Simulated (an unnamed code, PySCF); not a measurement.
# The cost of calculations on CH7BN

CH7BN (SMILES [BH3-]NC) has 10 atoms, and is taken here with a charge of −1 and with spin multiplicity 1. A run at the CCSD(T)/def2-SVPD level (116 basis functions) took 8.4 s in the unnamed code, on 2 threads of an Arm Neoverse V2.

Neighbour distances include: C–N 1.43 Å, B–N 1.55 Å, N–H 1.02 Å, C–H 1.10 to 1.12 Å. Single points, computed with the unnamed code. Hardware for each run: 2 threads of an Arm Neoverse V2.

| Method | Basis | Energy (hartree) | Correlation energy (hartree) | HOMO–LUMO gap (eV) | Wall time | Notes |
| --- | --- | --- | --- | --- | --- | --- |
| PBE0 | def2-TZVPD (174 functions) | −121.82355 | – | 4.32 | 2.8 s | also forces |
| MP2 | def2-TZVPPD (230 functions) | −121.65524 | −0.55179 | – | 3.3 s | 3 frozen orbitals |
| CCSD(T) | def2-SVPD (116 functions) | −121.50434 | −0.53011 | – | 8.4 s | 3 frozen orbitals |

No ratio to PBE0/def2-TZVPD is drawn for MP2/def2-TZVPPD or CCSD(T)/def2-SVPD, since the runs differ in settings.

Another geometry was used too. Neighbour distances include: C–N 1.43 Å, B–N 1.56 Å, N–H 1.02 Å, C–H 1.09 to 1.12 Å. The geometry need not be a minimum. Single point, computed with PySCF 2.14.0. Settings: 6-31G* (56 functions); density fitting; N12-D3(0). Result: energy −121.87046 hartree, HOMO–LUMO gap 5.33 eV.

The highest filled level lies above zero in at least one run, where the extra charge is then held only by the finite basis.

Neighbour distances include: C–N 1.43 Å, B–N 1.56 Å, N–H 1.02 Å, C–H 1.09 to 1.12 Å. Single point, computed with the unnamed code. Settings: def2-SVPD (116 functions); no search from other starts. r²SCAN-D4 took 1.6 s on 2 threads of an Arm Neoverse V2. Result: energy −121.77040 hartree.

The CCSD(T)/def2-SVPD run was launched with `dft run input.yaml --threads 2 --pin off --max-ram 4350MiB --events-out events.jsonl --progress --plain --runs-dir runs`.

Each time is the wall time of a single run on a shared host, where other jobs can slow it. The unnamed code was a development build of December 2026, and later builds may differ in speed. Unless noted, its times include a search for a lower state from other starts. The results hold for the settings shown, and need not be converged.
